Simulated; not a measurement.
# What LDA and BHLYP cost for C3H7Si

C3H7Si has 11 atoms, and is taken here with a charge of +1 and with spin multiplicity 1. A run at the BHLYP-D3(BJ)/def2-mTZVPP level (119 basis functions) finished in 3.3 s, on 4 threads of an Intel Xeon Platinum 8488C (Sapphire Rapids).

Neighbour distances: Si–C 1.87 to 1.88 Å, C–C 1.30 Å, Si–H 1.49 Å, C–H 1.08 to 1.10 Å. Single point with forces, computed with an electronic-structure code. Settings: def2-mTZVPP (119 functions). BHLYP-D3(BJ) took 3.3 s on 4 threads of an Intel Xeon Platinum 8488C (Sapphire Rapids). Result: energy −407.58106 hartree.

Another geometry was used too. Neighbour distances: Si–C 1.89 to 1.99 Å, C–C 1.21 Å, Si–H 1.39 to 1.41 Å, C–H 0.99 to 1.14 Å. No bond of normal length joins C3H6Si and H, which come within 1.40 Å. The geometry need not be a minimum. Single point with forces, computed with an electronic-structure code. Settings: def2-SVP (95 functions). LDA took 1.6 s on 4 threads of an Intel Xeon Platinum 8488C (Sapphire Rapids). Result: energy −405.05677 hartree.

The BHLYP-D3(BJ)/def2-mTZVPP run was launched with `dft run in.yaml --threads 4 --pin off --events-out ev --progress --plain --max-ram 10444MiB`.

Times are wall-clock times, each measured once on a shared host, where other jobs can slow it. The program was a development build of December 2026, and later builds may differ in speed. Unless noted, its times include a search for a lower state from other starts. Results belong to these settings; their convergence is not shown here.
